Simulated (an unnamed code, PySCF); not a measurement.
What r²SCAN and CCSD(T) cost for C5H3FO

C5H3FO (SMILES C#CC(=O)C=CF) has 10 atoms, and is taken here as neutral and with spin multiplicity 1. A run at the CCSD(T)/def2-SVP level (113 basis functions) needed 16 s in the unnamed code, on 2 threads of an Intel Xeon at 2.7 GHz.

Neighbour distances: C–F 1.32 Å, C–O 1.22 Å, C–C 1.21 to 1.48 Å, C–H 1.07 to 1.09 Å. Single points, run with the unnamed code. Each run used 2 threads of an Intel Xeon at 2.7 GHz.

Method   Basis                       Energy (hartree)  Correlation energy (hartree)  Wall time  Notes
MP2      def2-TZVPP (259 functions)  −366.66350        −1.23501                      9.3 s      7 frozen orbitals
CCSD(T)  def2-SVP (113 functions)    −366.05998        −1.06295                      16 s       7 frozen orbitals

No ratio is drawn from the two times, since the runs differ in settings.

Another geometry was used too. Neighbour distances: C–F 1.33 Å, C–O 1.21 Å, C–C 1.20 to 1.48 Å, C–H 1.05 to 1.08 Å. NMR calculation with field gradients, computed with PySCF 2.14.0 (with in-house routines). Settings: pcSseg-1 (134 functions); density fitting; PBE0. Result: mean C shielding 58.1 ppm, mean H shielding 26.40 ppm, HOMO–LUMO gap 5.72 eV.

Neighbour distances: C–F 1.33 Å, C–O 1.21 Å, C–C 1.20 to 1.48 Å, C–H 1.05 to 1.08 Å. Single point, run with the unnamed code. Settings: def2-SVP (113 functions); no search from other starts. r²SCAN-D4 took 1.6 s on 2 threads of an Intel Xeon at 2.7 GHz. Result: energy −366.81892 hartree.

The CCSD(T)/def2-SVP run was launched with:
    dft run input.yaml --threads 2 --pin off --max-ram 4350MiB --events-out events.jsonl --progress --plain --runs-dir runs

Each time is the wall time of a single run on a host shared with other jobs, which makes it rough. The times of the unnamed code are those of a development build of December 2026. Unless noted, its times include a search for a lower state from other starts. The results hold for the settings shown, and need not be converged.
